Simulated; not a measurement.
# AlGeSiH5 at 2 levels of theory: results, times and hardware

AlGeSiH5 has 8 atoms, and is taken here as neutral and with spin multiplicity 1. A run at the r²SCAN-D4/def2-SVP level (93 basis functions) needed 1.8 s, on 2 threads of an Intel Xeon Platinum 8259CL (Cascade Lake). Every run below took under ten seconds.

Neighbour distances include: Al–Ge 2.78 Å, Al–Si 2.38 Å, Ge–H 1.65 Å, Si–H 1.51 Å. Single points, computed with an electronic-structure code. Each one ran with 2 threads of an Intel Xeon Platinum 8259CL (Cascade Lake).

| Method | Basis | Energy (hartree) | HOMO–LUMO gap (eV) | Wall time | Notes |
| --- | --- | --- | --- | --- | --- |
| r²SCAN-D4 | def2-SVP (93 functions) | −2611.31011 | 1.33 | 1.8 s | no search from other starts |
| HF | STO-3G (41 functions) | −2579.04630 | – | 0.40 s |  |

No ratio is drawn from the two times, since the runs differ in settings.

The r²SCAN-D4/def2-SVP run was launched with `dft run input.yaml --threads 2 --pin off --max-ram 4350MiB --events-out events.jsonl --progress --plain --runs-dir runs`.

Each time is the wall time of a single run on a host shared with other jobs, which makes it rough. The program was a development build of December 2026, and later builds may differ in speed. Unless noted, its times include a search for a lower state from other starts. Results belong to these settings; their convergence is not shown here.
